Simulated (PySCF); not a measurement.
# C2H16B3N3O2 at 2 levels of theory: results, times and hardware

C2H16B3N3O2 (SMILES C[BH-]1[NH2+][BH2-][NH2+][BH2-][NH2+]1.O=CO) has 26 atoms, and is taken here as neutral and with spin multiplicity 1. An NMR calculation at the PBE0/pcSseg-1 level (250 basis functions) needed 5.0 min in PySCF, on 1 thread of an Intel Xeon at 2.5 GHz. Every run below took under ten minutes.

Neighbour distances include: C–O 1.20 to 1.30 Å, B–N 1.57 to 1.58 Å, B–C 1.63 Å, O–H 0.98 Å. No bond of normal length joins CH14B3N3 and CH2O2, which come within 1.92 Å. NMR calculations, computed with PySCF 2.14.0 (with in-house routines). Settings: density fitting. Each one ran with 1 thread of an Intel Xeon at 2.5 GHz.

| Method | Basis | Mean C shielding (ppm) | Mean H shielding (ppm) | HOMO–LUMO gap (eV) | Wall time | Notes |
| --- | --- | --- | --- | --- | --- | --- |
| BLYP | cc-pVDZ (220 functions) | 111.9 | 29.23 | 5.47 | 3.2 min |  |
| PBE0 | pcSseg-1 (250 functions) | 98.1 | 29.15 | 7.86 | 5.0 min | also field gradients |

No ratio is drawn from the two times, since the runs differ in settings.

Times are wall-clock times, each measured once on a shared host, where other jobs can slow it. Results belong to these settings; their convergence is not shown here.
